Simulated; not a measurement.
# C2H4OSi at 6 levels of theory: results, times and hardware

C2H4OSi has 8 atoms, and is taken here as neutral and with spin multiplicity 1. A run at the CCSD(T)/def2-TZVPP level (191 basis functions) finished in 16 s, on 2 threads of an AMD EPYC 9B45 (Zen 5). Every run below took under a minute.

Neighbour distances include: Si–O 1.66 Å, C–C 1.30 Å, Si–H 1.54 Å, O–H 0.96 Å. No bond of normal length joins C2H2 and SiH2O, which come within 2.26 Å. Single points, run with an electronic-structure code. Settings: def2-TZVPP (191 functions). Each run used 2 threads of an AMD EPYC 9B45 (Zen 5).
- PBE-D4: 0.85 s; energy −442.91194 hartree
- r²SCAN-D4: 1.4 s; energy −443.12482 hartree
- B3LYP-D4: 1.1 s; energy −443.28258 hartree
- PBE0-D4: 1.1 s; energy −442.93882 hartree, HOMO–LUMO gap 4.46 eV
- ωB97M-V: 2.8 s; energy −443.17192 hartree
- CCSD(T) (8 frozen orbitals): 16 s; energy −442.49845 hartree, correlation energy −0.71157 hartree

On like hardware and at like settings, ωB97M-V took about 2.0 times as long as r²SCAN-D4, and CCSD(T) about 11 times.

The CCSD(T) run was launched with `dft run in.yaml --threads 2 --pin off --events-out ev --progress --plain --max-ram 4352MiB`.

Times are wall-clock times, each measured once on a host shared with other jobs, which makes it rough. The times of the program are those of a development build of December 2026. Unless noted, its times include a search for a lower state from other starts. The results hold for the settings shown, and need not be converged.
